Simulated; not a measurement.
# TlInO2 at 2 levels of theory: results, times and hardware

The system is a crystal of composition TlInO2. A run at the r²SCAN level (8 atoms, 8×6×4 k mesh) needed 33 s, on 2 threads of an Arm Neoverse V2. Every run below took under a minute.

Cell: 8 atoms, space group Pmmn, edges of 3.323, 4.206 and 9.935 Å, angles of 90°, 17.36 Å³ per atom. Single points with forces, stress and bands on a path, run with an electronic-structure code. Settings: an 8×6×4 k mesh; no spin polarisation. Hardware for each run: 2 threads of an Arm Neoverse V2.
- PBE (plane waves to 420 eV with PAW): 13 s; gap 0.54 eV, pressure 4.0 GPa, largest force 0.225 eV/Å
- r²SCAN (plane waves to 500 eV with PAW): 33 s; gap 0.78 eV, pressure 0.0 GPa, largest force 0.003 eV/Å

No ratio is drawn from the two times, since the runs differ in settings.

The r²SCAN run was launched with `dft run input.yaml --threads 2 --pin off --max-ram 3686MiB --backend cpu --events-out ev --progress --plain --runs-dir out`.

Times are wall-clock times, each measured once on a shared host, where other jobs can slow it. The program was a development build of December 2026, and later builds may differ in speed. Gaps are read on the k mesh, which can miss the band edges. Results belong to these settings; their convergence is not shown here.
